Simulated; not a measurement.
# The cost of calculations on AlH2SF3

AlH2SF3 has 7 atoms, and is taken here with a charge of +1 and with spin multiplicity 2. A run at the PBE0-D4/def2-TZVP level (179 basis functions) took 6.5 s, on 4 threads of an Arm Neoverse V1, building on an earlier run.

Neighbour distances: Al–S 2.50 Å, Al–F 1.67 to 1.68 Å, S–H 1.36 Å. Single points, computed with an electronic-structure code. Settings: def2-TZVP (179 functions); unrestricted; no search from other starts; started from an earlier run. Each run used 4 threads of an Arm Neoverse V1.

| Method | Energy (hartree) | Wall time |
| --- | --- | --- |
| PBE-D4 | −940.74896 | 4.9 s |
| r²SCAN-D4 | −941.15893 | 15 s |
| PBE0-D4 | −940.77790 | 6.5 s |

No ratio to PBE-D4 is drawn for r²SCAN-D4 or PBE0-D4, because of a start from an earlier run.

The PBE0-D4 run was launched with `dft run in.yaml --threads 4 --pin off --events-out ev --progress --plain --max-ram 3916MiB`.

Each time is the wall time of a single run on a host shared with other jobs, which makes it rough. The times of the program are those of a development build of December 2026. The results hold for the settings shown, and need not be converged.
